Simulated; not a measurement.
# Timings for C2H12InNSi: r²SCAN, CCSD(T) and more

C2H12InNSi (SMILES C[SiH](C)[NH2+][InH3-]) has 17 atoms, and is taken here as neutral and with spin multiplicity 1. A run at the CCSD(T)/def2-SVP level (146 basis functions) took 67 s, on 2 threads of an Arm Neoverse V2. Every run below took under five minutes.

Neighbour distances include: In–N 2.41 Å, Si–N 1.80 Å, Si–C 1.86 Å, In–H 1.74 Å. Single points, computed with an electronic-structure code. Settings: core potential. Each one ran with 2 threads of an Arm Neoverse V2.

| Method | Basis | Energy (hartree) | Correlation energy (hartree) | HOMO–LUMO gap (eV) | Dipole (D) | Wall time | Notes |
| --- | --- | --- | --- | --- | --- | --- | --- |
| PBE0 | def2-SVPD (212 functions) | −617.35713 | – | 6.94 | 4.04 | 14 s | also forces |
| MP2 | def2-TZVPP (353 functions) | −616.43321 | −1.02249 | – | – | 20 s | 12 frozen orbitals |
| CCSD(T) | def2-SVP (146 functions) | −615.92420 | −0.78048 | – | – | 67 s | 12 frozen orbitals |

No ratio to PBE0/def2-SVPD is drawn for MP2/def2-TZVPP or CCSD(T)/def2-SVP, since the runs differ in settings.

Another geometry was used too. Neighbour distances include: In–N 2.34 Å, Si–N 1.79 Å, Si–C 1.89 to 1.90 Å, In–H 1.69 to 1.70 Å. Single point, run with an electronic-structure code. Settings: def2-SVP (146 functions); no search from other starts; core potential. r²SCAN-D4 took 4.5 s on 2 threads of an Arm Neoverse V2. Result: energy −617.59270 hartree, HOMO–LUMO gap 5.85 eV.

The CCSD(T)/def2-SVP run was launched with `dft run input.yaml --threads 2 --pin off --max-ram 6090MiB --events-out events.jsonl --progress --plain --runs-dir runs`.

Times are wall-clock times, each measured once on a host shared with other jobs, which makes it rough. The program was a development build of December 2026, and later builds may differ in speed. Unless noted, its times include a search for a lower state from other starts. The results hold for the settings shown, and need not be converged.
